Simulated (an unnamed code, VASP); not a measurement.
# What HSE06 cost for B64P64O

The system is a supercell of composition B64P64O with a charge of −2 per cell. A run at the HSE06 level (129 atoms, 1×1×1 shifted k mesh) needed 29 s in the unnamed code, on one NVIDIA H100 GPU and 4 threads of an AMD EPYC 7R13 (Zen 3).

Cell: 129 atoms, edges of 12.864 Å, angles of 60°, 11.67 Å³ per atom. Single points with forces, computed with the unnamed code. Settings: a 1×1×1 shifted k mesh; no spin polarisation. Each run used one NVIDIA H100 GPU and 4 threads of an AMD EPYC 7R13 (Zen 3).
- r²SCAN (plane waves to 500 eV with PAW (an earlier set)): 4.5 s; gap 0.18 eV, largest force 0.373 eV/Å
- HSE06 (plane waves to 420 eV with PAW (an earlier set)): 29 s; gap 0.37 eV, largest force 0.679 eV/Å

No ratio is drawn from the two times, since the runs differ in settings. At one k point in this cell, the results of HSE06 may be off.

Cell: 129 atoms, edges of 12.864 Å, angles of 60°, 11.67 Å³ per atom. Its atoms' positions may differ from those above. Single point with forces and stress, computed with VASP 6.6.1. Settings: plane waves to 520 eV with PAW (B, O, P); a 1×1×1 shifted k mesh; no spin polarisation; PBE, with 4 MPI ranks on an Intel Xeon Platinum 8488C (Sapphire Rapids). Result: largest force 0.203 eV/Å.

Each time is the wall time of a single run on a host shared with other jobs, which makes it rough. Other jobs may have used the GPU too. The unnamed code was a development build of December 2026, and later builds may differ in speed. Gaps lie between the cell's highest filled and lowest empty level on the k mesh. Results belong to these settings; their convergence is not shown here.
